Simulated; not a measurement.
# How long does CCSD(T) take for C3H9GaO2?

C3H9GaO2 (SMILES CC(C)[O][GaH][OH]) has 15 atoms, and is taken here as neutral and with spin multiplicity 1. A run at the CCSD(T)/def2-TZVPP level (329 basis functions) needed 20 s, on one NVIDIA H100 GPU and 2 threads of an AMD EPYC 7R13 (Zen 3). Every run below took under a minute.

Neighbour distances include: Ga–O 1.77 to 1.78 Å, C–O 1.41 Å, C–C 1.52 Å, Ga–H 1.56 Å. Single points, run with an electronic-structure code. Each run used one NVIDIA H100 GPU and 2 threads of an AMD EPYC 7R13 (Zen 3).

| Method | Basis | Energy (hartree) | Correlation energy (hartree) | HOMO–LUMO gap (eV) | Dipole (D) | Wall time | Notes |
| --- | --- | --- | --- | --- | --- | --- | --- |
| PBE-D4 | def2-TZVPP (329 functions) | −2194.59052 | – | 5.00 | 2.29 | 12 s | also forces |
| r²SCAN-D4 | def2-TZVPP (329 functions) | −2195.04825 | – | 5.57 | 2.41 | 16 s | also forces |
| PBE0-D4 | def2-TZVPP (329 functions) | −2194.64873 | – | 7.27 | – | 13 s |  |
| ωB97M-V | def2-TZVPP (329 functions) | −2194.98246 | – | 11.33 | 2.57 | 14 s | also forces |
| ωB97X-V | def2-TZVPP (329 functions) | −2194.94345 | – | 11.63 | – | 15 s |  |
| B2PLYP | def2-TZVPP (329 functions) | −2194.62838 | – | – | – | 9.5 s | 14 frozen orbitals |
| MP2 | def2-QZVPP (644 functions) | −2193.59368 | −1.55778 | – | – | 13 s | 14 frozen orbitals |
| CCSD(T) | def2-TZVPP (329 functions) | −2193.30303 | −1.32101 | – | – | 20 s | 14 frozen orbitals |

No ratio to PBE-D4/def2-TZVPP is drawn for the higher levels, because of different settings or a GPU on a shared host.

The CCSD(T)/def2-TZVPP run was launched with `dft run in.yaml --threads 2 --pin off --events-out ev --progress --plain --max-ram 32768MiB --backend cuda --devices 0, --max-vram 18GiB`.

Times are wall-clock times, each measured once on a shared host, where other jobs can slow it. Other jobs may have used the GPU too. The program was a development build of December 2026, and later builds may differ in speed. Unless noted, its times include a search for a lower state from other starts. Results belong to these settings; their convergence is not shown here.
